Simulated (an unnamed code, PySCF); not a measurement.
# C5H8FNO at 4 levels of theory: results, times and hardware

C5H8FNO (SMILES C=C(F)CNC(C)=O) has 16 atoms, and is taken here as neutral and with spin multiplicity 1. A run at the CCSD(T)/def2-SVP level (152 basis functions) finished in 84 s in the unnamed code, on 2 threads of an Intel Xeon at 2.7 GHz.

Neighbour distances include: C–F 1.35 Å, C–O 1.22 Å, C–N 1.37 to 1.45 Å, C–C 1.33 to 1.52 Å. Single points, run with the unnamed code. Each run used 2 threads of an Intel Xeon at 2.7 GHz.
- MP2 (def2-TZVPP, 360 functions; 8 frozen orbitals): 21 s; energy −424.41424 hartree, correlation energy −1.49993 hartree
- CCSD(T) (def2-SVP, 152 functions; 8 frozen orbitals): 84 s; energy −423.71988 hartree, correlation energy −1.29923 hartree

No cost ratio is given, since the runs differ in settings.

Another geometry was used too. Neighbour distances include: C–F 1.36 Å, C–O 1.21 Å, C–N 1.36 to 1.45 Å, C–C 1.32 to 1.51 Å. TDDFT calculation with polarisability, computed with PySCF 2.14.0 (with in-house routines). Settings: def2-SVPD (230 functions); density fitting; PBE0 (6 singlets and 2 triplets). Result: lowest singlet excitation 5.79 eV, HOMO–LUMO gap 7.49 eV.

Neighbour distances include: C–F 1.36 Å, C–O 1.21 Å, C–N 1.36 to 1.45 Å, C–C 1.32 to 1.51 Å. Single point, computed with the unnamed code. Settings: def2-SVP (152 functions); no search from other starts. r²SCAN-D4 took 3.3 s on 2 threads of an Intel Xeon at 2.7 GHz. Result: energy −424.61497 hartree, HOMO–LUMO gap 5.43 eV.

The CCSD(T)/def2-SVP run was launched with `dft run input.yaml --threads 2 --pin off --max-ram 5220MiB --events-out events.jsonl --progress --plain --runs-dir runs`.

Times are wall-clock times, each measured once on a shared host, where other jobs can slow it. The times of the unnamed code are those of a development build of December 2026. Unless noted, its times include a search for a lower state from other starts. Results belong to these settings; their convergence is not shown here.
